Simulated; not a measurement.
# The cost of calculations on C2H5GaO

C2H5GaO has 9 atoms, and is taken here as neutral and with spin multiplicity 1. A run at the CCSD(T)/def2-TZVPP level (211 basis functions) took 2.4 min, on 2 threads of an Arm Neoverse V1.

Neighbour distances: Ga–O 1.79 Å, C–O 1.39 Å, C–C 1.51 Å, C–H 1.09 to 1.10 Å. Single points, computed with an electronic-structure code. Each one ran with 2 threads of an Arm Neoverse V1.

| Method | Basis | Energy (hartree) | Correlation energy (hartree) | HOMO–LUMO gap (eV) | Dipole (D) | Wall time | Notes |
| --- | --- | --- | --- | --- | --- | --- | --- |
| LDA | def2-TZVPP (211 functions) | −2075.07541 | – | 4.49 | – | 1.7 s |  |
| BLYP-D4 | def2-TZVPP (211 functions) | −2079.42682 | – | 4.45 | – | 2.8 s |  |
| B97M-V | def2-TZVPP (211 functions) | −2078.99539 | – | 4.73 | – | 13 s |  |
| r²SCAN-D4 | def2-TZVPP (211 functions) | −2079.28953 | – | 4.91 | 0.59 | 7.0 s | also forces |
| HSE06-D4 | def2-TZVPP (211 functions) | −2078.95097 | – | 5.52 | – | 4.4 s |  |
| LC-ωPBE | def2-TZVPP (211 functions) | −2079.03393 | – | 10.81 | – | 3.4 s |  |
| PBE0-D4 | def2-TZVPP (211 functions) | −2078.96015 | – | 6.29 | – | 4.0 s |  |
| PBE-QIDH | def2-TZVPP (211 functions) | −2078.59131 | – | – | – | 8.0 s | 12 frozen orbitals |
| MP2 | def2-QZVPP (410 functions) | −2077.97567 | −1.07904 | – | – | 30 s | 12 frozen orbitals |
| RPA@PBE | def2-TZVPP (211 functions) | −2078.05047 | −1.26314 | – | – | 7.5 s | 12 frozen orbitals |
| CCSD(T) | def2-TZVPP (211 functions) | −2077.69333 | −0.84433 | – | – | 2.4 min | 12 frozen orbitals |

At the same numerical settings on the same kind of machine, PBE-QIDH/def2-TZVPP took about 4.7 times as long as LDA/def2-TZVPP, RPA@PBE/def2-TZVPP about 4.4 times and CCSD(T)/def2-TZVPP about 84 times. No ratio to LDA/def2-TZVPP is drawn for r²SCAN-D4/def2-TZVPP or MP2/def2-QZVPP, since the runs differ in settings.

The CCSD(T)/def2-TZVPP run was launched with `dft run in.yaml --threads 2 --pin off --events-out ev --progress --plain --max-ram 4352MiB`.

Times are wall-clock times, each measured once on a host shared with other jobs, which makes it rough. The times of the program are those of a development build of December 2026. Unless noted, its times include a search for a lower state from other starts. The results hold for the settings shown, and need not be converged.
